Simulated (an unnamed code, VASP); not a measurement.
How long does HSE06 take for C62?

The system is a supercell of composition C62 with a charge of −2 per cell. A run at the HSE06 level (62 atoms, 1×1×1 k mesh) took 14 min in VASP, with 1 MPI rank on an Intel Xeon Platinum 8259CL (Cascade Lake).

Cell: 62 atoms, edges of 7.108 Å, angles of 90°, 5.79 Å³ per atom. Single points with forces and populations, computed with the unnamed code. Settings: no spin polarisation. Hardware for each run: one NVIDIA H100 GPU and 2 threads of an AMD EPYC 7R13 (Zen 3).

Method  Basis        k mesh         Gap (eV)  Largest force (eV/Å)  Notes
LDA     PAW, 420 eV  1×1×1 shifted  0.43      0.207                 symmetry off; also analysis of states
PBEsol  PAW, 420 eV  2×2×2 shifted  0.07      0.343
r²SCAN  PAW, 500 eV  1×1×1 shifted  0.45      0.070                 symmetry off; also analysis of states

No ratio to LDA is drawn for r²SCAN, since the runs differ in settings.

The cell is the same as above. Single points with forces and stress, computed with VASP 6.6.1. Settings: plane waves to 520 eV with PAW (C); a 1×1×1 k mesh; no spin polarisation. Each run used 1 MPI rank on an Intel Xeon Platinum 8259CL (Cascade Lake).

Method  Largest force (eV/Å)  Wall time  Notes
PBEsol  0.725                 3.5 min
HSE06   0.729                 14 min     PRECFOCK = Fast

With matching settings and hardware, HSE06 took about 4.1 times as long as PBEsol. The forces show that the atoms are well away from equilibrium. The time of HSE06 includes a first step with PBE, which took 3.5 min.

Each step of the HSE06 run was launched with:
    mpirun -np 1 vasp_gam > vasp.out

Times are wall-clock times, each measured once on a host shared with other jobs, which makes it rough. Gaps lie between the cell's highest filled and lowest empty level on the k mesh. The 1×1×1 mesh is coarse, and a denser one would cost more. Results belong to these settings; their convergence is not shown here.
